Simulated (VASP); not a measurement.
# How long does r²SCAN take for Sr3Hg?

The system is a crystal of composition Sr3Hg. A relaxation of cell and atoms at the r²SCAN level (4 atoms, 5×5×5 k mesh) finished in 5.8 min in VASP, with 1 MPI rank on an AMD EPYC (Zen 5). Every run below took under ten minutes.

Starting cell: 4 atoms, space group Pm-3m, edges of 5.510 Å, angles of 90°, 41.82 Å³ per atom. Relaxations of cell and atoms, run with VASP 6.6.1. Settings: no spin polarisation.
- PBE (plane waves to 500 eV with PAW (Hg, Sr_sv); 4×4×4 mesh): 85 s with 1 MPI rank on an Intel Xeon; relaxed volume 41.28 Å³/atom, no gap
- PBEsol (plane waves to 600 eV with PAW (Hg, Sr_sv); 9×9×9 mesh): 7.1 min with 1 MPI rank on an Intel Xeon; relaxed volume 38.63 Å³/atom, no gap
- r²SCAN (plane waves to 550 eV with PAW (Hg, Sr_sv); 5×5×5 mesh): 5.8 min with 1 MPI rank on an AMD EPYC (Zen 5); relaxed volume 40.36 Å³/atom, no gap

No ratio to PBE is drawn for r²SCAN, since the runs differ in hardware and settings. The time of r²SCAN includes a first relaxation with PBE, which took 62 s.

Each step of the r²SCAN run was launched with `mpirun -np 1 vasp_std > vasp.out`.

Each time is the wall time of a single run on a host shared with other jobs, which makes it rough. The results hold for the settings shown, and need not be converged.
